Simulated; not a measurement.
# CH9AlOSi2: results and run times by method

CH9AlOSi2 (SMILES C[O][AlH][SiH2][SiH3]) has 14 atoms, and is taken here as neutral and with spin multiplicity 1. A run at the CCSD(T)/def2-TZVPP level (314 basis functions) took 8.6 min, on 4 threads of an Intel Xeon Platinum 8259CL (Cascade Lake).

Neighbour distances include: Si–Si 2.34 Å, Al–Si 2.45 Å, Al–O 1.69 Å, C–O 1.40 Å. Single points, run with an electronic-structure code. Each one ran with 4 threads of an Intel Xeon Platinum 8259CL (Cascade Lake).

| Method | Basis | Energy (hartree) | Correlation energy (hartree) | HOMO–LUMO gap (eV) | Dipole (D) | Wall time | Notes |
| --- | --- | --- | --- | --- | --- | --- | --- |
| PBE-D4 | def2-TZVPP (314 functions) | −939.68215 | – | 3.92 | 0.70 | 3.7 s | also forces |
| r²SCAN-D4 | def2-TZVPP (314 functions) | −940.11528 | – | 4.38 | 0.72 | 6.5 s | also forces |
| B3LYP-D4 | def2-TZVPP (314 functions) | −940.35309 | – | 5.41 | 0.70 | 7.5 s | also forces |
| PBE0-D4 | def2-TZVPP (314 functions) | −939.77372 | – | 5.77 | – | 4.8 s |  |
| ωB97X-V | def2-TZVPP (314 functions) | −940.09171 | – | 9.86 | – | 12 s |  |
| B2PLYP | def2-TZVPP (314 functions) | −939.80514 | – | – | – | 8.0 s | 17 frozen orbitals |
| MP2 | def2-QZVPP (594 functions) | −938.69194 | −0.79925 | – | – | 33 s | 17 frozen orbitals |
| CCSD(T) | def2-TZVPP (314 functions) | −938.70646 | −0.84443 | – | – | 8.6 min | 17 frozen orbitals |

With matching settings and hardware, r²SCAN-D4/def2-TZVPP took about 1.8 times as long as PBE-D4/def2-TZVPP, and B3LYP-D4/def2-TZVPP about 2.0 times. No ratio to PBE-D4/def2-TZVPP is drawn for the other higher levels, since the runs differ in settings.

The CCSD(T)/def2-TZVPP run was launched with `dft run in.yaml --threads 4 --pin off --events-out ev --progress --plain --max-ram 10444MiB`.

Times are wall-clock times, each measured once on a shared host, where other jobs can slow it. The program was a development build of December 2026, and later builds may differ in speed. Unless noted, its times include a search for a lower state from other starts. The results hold for the settings shown, and need not be converged.
